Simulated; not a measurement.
How long does HSE06 take for Zn36HO36F?

The system is a slab of composition Zn36HO36F. A run at the HSE06-D3(BJ) level (74 atoms, 1×1×1 k mesh) took 4.9 min, on 8 threads of an Arm Neoverse V2. Every run below took under ten minutes.

Cell: 74 atoms, edges of 9.750, 10.414 and 22.067 Å, angles of 90°. Single points, run with an electronic-structure code. Settings: a 1×1×1 k mesh; no spin polarisation.

Method        Basis        Gap (eV)  Largest force (eV/Å)  Wall time  Hardware                                            Notes
LDA           PAW, 420 eV  0.69      2.127                 1.9 s      1 × NVIDIA H100 + 4 threads, AMD EPYC 7R13 (Zen 3)  also forces
PBE           PAW, 420 eV  0.73      1.551                 2.8 s      1 × NVIDIA H100 + 4 threads, AMD EPYC 7R13 (Zen 3)  also forces
r²SCAN        PAW, 500 eV  1.09      1.878                 5.0 s      1 × NVIDIA H100 + 4 threads, AMD EPYC 7R13 (Zen 3)  also forces
HSE06-D3(BJ)  PAW, 420 eV  2.26      –                     4.9 min    8 threads, Arm Neoverse V2
HSE06-D3(BJ)  PAW, 420 eV  2.26      –                     12 s       1 × NVIDIA H100 + 4 threads, AMD EPYC 7R13 (Zen 3)

No ratio to PBE is drawn for r²SCAN, HSE06-D3(BJ) (CPU) or HSE06-D3(BJ) (GPU), since the runs differ in hardware or settings. From PBE to HSE06-D3(BJ) (CPU) the gap goes from 0.73 to 2.26 eV. The forces show that the atoms are well away from equilibrium.

The HSE06-D3(BJ) (CPU) run was launched with:
    dft run input.yaml --threads 8 --pin off --max-ram 15360MiB --backend cpu --events-out ev --progress --plain --runs-dir out

Times are wall-clock times, each measured once on a host shared with other jobs, which makes it rough. Other jobs may have used the GPU too. The times of the program are those of a development build of December 2026. Gaps lie between the cell's highest filled and lowest empty level on the k mesh. The results hold for the settings shown, and need not be converged.
